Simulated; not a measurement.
# What r²SCAN and PBE0 cost for C3H7BO

C3H7BO (SMILES BC=COC) has 12 atoms, and is taken here as neutral and with spin multiplicity 3, which need not be its ground state. A run at the PBE0/pcseg-3 level (531 basis functions) took 14 s, on 4 threads of an Intel Xeon Platinum 8488C (Sapphire Rapids). Every run below took under a minute.

Neighbour distances include: C–O 1.34 to 1.41 Å, C–C 1.34 Å, B–C 1.52 Å, C–H 1.08 to 1.09 Å. Single point, run with an electronic-structure code. Settings: pcseg-3 (531 functions); unrestricted. PBE0 took 14 s on 4 threads of an Intel Xeon Platinum 8488C (Sapphire Rapids). Result: energy −218.26695 hartree.

Neighbour distances include: C–O 1.34 to 1.41 Å, C–C 1.34 Å, B–C 1.52 Å, C–H 1.08 to 1.09 Å. Single point, computed with an electronic-structure code. Settings: def2-SVP (105 functions); unrestricted; no search from other starts. r²SCAN-D4 took 5.4 s on 2 threads of an AMD EPYC (Zen 3). Result: energy −218.13368 hartree.

The PBE0/pcseg-3 run was launched with `dft run input.yaml --threads 4 --pin off --max-ram 10800MiB --backend cpu --events-out ev --progress --plain --runs-dir out`.

Each time is the wall time of a single run on a host shared with other jobs, which makes it rough. The times of the program are those of a development build of December 2026. Unless noted, its times include a search for a lower state from other starts. The results hold for the settings shown, and need not be converged.
